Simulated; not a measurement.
# What r²SCAN and PBE0 cost for CH2BrFSn

CH2BrFSn has 6 atoms, and is taken here as neutral and with spin multiplicity 3, which need not be its ground state. A run at the PBE0/def2-TZVPD level (208 basis functions) finished in 55 s, on 1 thread of an AMD EPYC (Zen 3). Every run below took under a minute.

Neighbour distances include: Sn–Br 2.95 Å, Sn–F 1.96 Å, Sn–C 2.23 Å, C–Br 1.98 Å. Single point, computed with an electronic-structure code. Settings: def2-TZVPD (208 functions); unrestricted; core potential. PBE0 took 55 s on 1 thread of an AMD EPYC (Zen 3). Result: energy −2927.16928 hartree.

Another geometry was used too. Neighbour distances include: Sn–Br 2.78 Å, Sn–F 2.05 Å, Sn–C 2.31 Å, C–Br 2.01 Å. Single point, run with an electronic-structure code. Settings: def2-SVP (96 functions); unrestricted; no search from other starts; core potential. r²SCAN-D4 took 14 s on 1 thread of an AMD EPYC (Zen 3). Result: energy −2927.09058 hartree.

The PBE0/def2-TZVPD run was launched with `dft run input.yaml --threads 1 --pin off --max-ram 2610MiB --events-out events.jsonl --progress --plain --runs-dir runs`.

Times are wall-clock times, each measured once on a shared host, where other jobs can slow it. The program was a development build of December 2026, and later builds may differ in speed. Unless noted, its times include a search for a lower state from other starts. The results hold for the settings shown, and need not be converged.
